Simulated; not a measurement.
# SnSiHClF at 2 levels of theory: results, times and hardware

SnSiHClF (SMILES F.[Si-]#[Sn][Cl]) has 5 atoms, and is taken here with a charge of −1 and with spin multiplicity 1. A run at the r²SCAN-D4/def2-SVPD level (114 basis functions) finished in 1.0 s, on 2 threads of an Intel Xeon 6975P-C (Granite Rapids). Every run below took under ten seconds.

Neighbour distances: Sn–Cl 2.76 Å, Sn–Si 2.43 Å, F–H 0.99 Å. No bond of normal length joins SnSiCl and HF, which come within 1.81 Å. Single points, computed with an electronic-structure code. Hardware for each run: 2 threads of an Intel Xeon 6975P-C (Granite Rapids).

| Method | Basis | Energy (hartree) | HOMO–LUMO gap (eV) | Wall time | Notes |
| --- | --- | --- | --- | --- | --- |
| r²SCAN-D4 | def2-SVPD (114 functions) | −1064.18303 | 0.51 | 1.0 s | no search from other starts; core potential |
| HF | STO-3G (51 functions) | −6801.86682 | – | 0.36 s |  |

No ratio is drawn from the two times, since the runs differ in settings.

The r²SCAN-D4/def2-SVPD run was launched with `dft run input.yaml --threads 2 --pin off --max-ram 4350MiB --events-out events.jsonl --progress --plain --runs-dir runs`.

Times are wall-clock times, each measured once on a host shared with other jobs, which makes it rough. The program was a development build of December 2026, and later builds may differ in speed. Unless noted, its times include a search for a lower state from other starts. Results belong to these settings; their convergence is not shown here.
